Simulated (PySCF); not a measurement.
# How long does M06-L take for TmH5O4?

TmH5O4 has 10 atoms, and is taken here as neutral and with spin multiplicity 1. A run at the M06-L level (114 basis functions) needed 13 s in PySCF, on 2 threads of an Intel Xeon 6975P-C (Granite Rapids), building on an earlier run.

Neighbour distances: Tm–O 2.01 to 2.38 Å, Tm–H 2.39 Å, O–H 0.95 to 1.00 Å. Single points with forces, computed with PySCF 2.14.0. Settings: Tm lcecp-1-SVP with ECP58, O def2-SVP, H def2-SVP (114 functions); density fitting; 12 f electrons in the core, outside the multiplicity; started from an earlier run. Hardware for each run: 2 threads of an Intel Xeon 6975P-C (Granite Rapids).
- PBE: 8.7 s; energy −342.40810 hartree, HOMO–LUMO gap 4.65 eV, dipole 1.73 D
- M06-L: 13 s; energy −342.68894 hartree, HOMO–LUMO gap 5.95 eV, dipole 1.66 D

No ratio is drawn from the two times, because of a start from an earlier run.

The M06-L run was launched with `OMP_NUM_THREADS=2 python run.py`.

Each time is the wall time of a single run on a host shared with other jobs, which makes it rough. Results belong to these settings; their convergence is not shown here.
